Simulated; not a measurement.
# The cost of calculations on GeSiH4OCl

GeSiH4OCl (SMILES O[SiH2].[Cl][GeH]) has 8 atoms, and is taken here as neutral and with spin multiplicity 2. A run at the r²SCAN-D4/def2-SVP level (102 basis functions) needed 2.1 s, on 2 threads of an Intel Xeon 6975P-C (Granite Rapids).

Neighbour distances include: Ge–Cl 2.17 Å, Si–O 1.66 Å, Ge–H 1.73 Å, Si–H 1.45 to 1.46 Å. No bond of normal length joins GeHCl and SiH3O, which come within 2.25 Å. Single points, run with an electronic-structure code. Settings: unrestricted. Hardware for each run: 2 threads of an Intel Xeon 6975P-C (Granite Rapids).
- r²SCAN-D4 (def2-SVP, 102 functions; no search from other starts): 2.1 s; energy −2903.66713 hartree
- HF (STO-3G, 45 functions): 0.56 s; energy −2868.06955 hartree

No ratio is drawn from the two times, since the runs differ in settings.

The r²SCAN-D4/def2-SVP run was launched with `dft run input.yaml --threads 2 --pin off --max-ram 4350MiB --events-out events.jsonl --progress --plain --runs-dir runs`.

Times are wall-clock times, each measured once on a host shared with other jobs, which makes it rough. The program was a development build of December 2026, and later builds may differ in speed. Unless noted, its times include a search for a lower state from other starts. Results belong to these settings; their convergence is not shown here.
